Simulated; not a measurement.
# C5H9Cl2F: results and run times by method

C5H9Cl2F (SMILES CC(C)(Cl)CC(F)Cl) has 17 atoms, and is taken here as neutral and with spin multiplicity 1. A run at the CCSD(T)/def2-SVP level (165 basis functions) needed 70 s, on 4 threads of an Arm Neoverse V1. Every run below took under five minutes.

Neighbour distances: C–Cl 1.81 to 1.86 Å, C–F 1.37 Å, C–C 1.52 to 1.54 Å, C–H 1.10 to 1.11 Å. Single points, run with an electronic-structure code. Each run used 4 threads of an Arm Neoverse V1.

| Method | Basis | Energy (hartree) | Correlation energy (hartree) | Wall time | Notes |
| --- | --- | --- | --- | --- | --- |
| MP2 | def2-TZVPP (396 functions) | −1214.65681 | −1.49871 | 16 s | 16 frozen orbitals |
| CCSD(T) | def2-SVP (165 functions) | −1213.79068 | −1.28499 | 70 s | 16 frozen orbitals |

No ratio is drawn from the two times, since the runs differ in settings.

Another geometry was used too. Neighbour distances: C–Cl 1.79 to 1.81 Å, C–F 1.36 Å, C–C 1.52 to 1.53 Å, C–H 1.09 to 1.10 Å. Single point, computed with an electronic-structure code. Settings: def2-SVP (165 functions); no search from other starts. r²SCAN-D4 took 2.7 s on 4 threads of an Arm Neoverse V1. Result: energy −1215.47759 hartree.

The CCSD(T)/def2-SVP run was launched with `dft run input.yaml --threads 4 --pin off --max-ram 7830MiB --events-out events.jsonl --progress --plain --runs-dir runs`.

Each time is the wall time of a single run on a host shared with other jobs, which makes it rough. The times of the program are those of a development build of December 2026. Unless noted, its times include a search for a lower state from other starts. Results belong to these settings; their convergence is not shown here.
